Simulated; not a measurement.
The cost of calculations on SnC4

The system is a crystal of composition SnC4. A run at the r²SCAN level (15 atoms, 12×12×2 k mesh) needed 2.5 min, on 1 thread of an Intel Xeon at 2.5 GHz (Skylake/Cascade Lake).

Cell: 15 atoms, space group P-3m1, edges of 4.283, 4.283 and 15.893 Å, angles of 90°, 90° and 120°, 16.84 Å³ per atom. Single points with forces and stress, computed with an electronic-structure code. Settings: no spin polarisation. Each run used 1 thread of an Intel Xeon at 2.5 GHz (Skylake/Cascade Lake).

Method  Basis        k mesh   Gap (eV)  Pressure (GPa)  Largest force (eV/Å)  Wall time
PBE     PAW, 420 eV  6×6×2    none      0.2             0.037                 31 s
r²SCAN  PAW, 500 eV  12×12×2  none      −2.1            0.128                 2.5 min

No ratio is drawn from the two times, since the runs differ in settings.

The r²SCAN run was launched with:
    dft run input.yaml --threads 1 --pin off --max-ram 2560MiB --backend cpu --events-out ev --progress --plain --runs-dir out

Each time is the wall time of a single run on a host shared with other jobs, which makes it rough. The program was a development build of December 2026, and later builds may differ in speed. The results hold for the settings shown, and need not be converged.
